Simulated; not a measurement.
# What PBE and MP2 cost for Zn5Te4

Zn5Te4 has 9 atoms, and is taken here as neutral and with spin multiplicity 1. A run at the MP2/def2-SVP level (259 basis functions) finished in 38 s, on 4 threads of an Intel Xeon at 2.5 GHz, building on an earlier run. Every run below took under a minute.

Neighbour distances: Zn–Te 2.49 to 2.51 Å, Zn–Zn 2.64 to 2.96 Å. Single points, computed with an electronic-structure code. Settings: def2-SVP (259 functions); no search from other starts; core potential; started from an earlier run. Each one ran with 4 threads of an Intel Xeon at 2.5 GHz.

| Method | Energy (hartree) | Correlation energy (hartree) | HOMO–LUMO gap (eV) | Dipole (D) | Wall time | Notes |
| --- | --- | --- | --- | --- | --- | --- |
| PBE-D4 | −9966.73970 | – | 2.57 | – | 9.5 s |  |
| r²SCAN-D4 | −9968.47247 | – | 2.86 | 2.84 | 26 s | also forces |
| PBE0-D4 | −9966.94998 | – | 4.07 | – | 37 s |  |
| MP2 | −9958.07037 | −1.95483 | – | – | 38 s | 61 frozen orbitals |

No ratio to PBE-D4 is drawn for r²SCAN-D4, PBE0-D4 or MP2, because of different settings or a start from an earlier run.

The MP2 run was launched with `dft run in.yaml --threads 4 --pin off --events-out ev --progress --plain --max-ram 6963MiB`.

Times are wall-clock times, each measured once on a host shared with other jobs, which makes it rough. The program was a development build of December 2026, and later builds may differ in speed. Results belong to these settings; their convergence is not shown here.
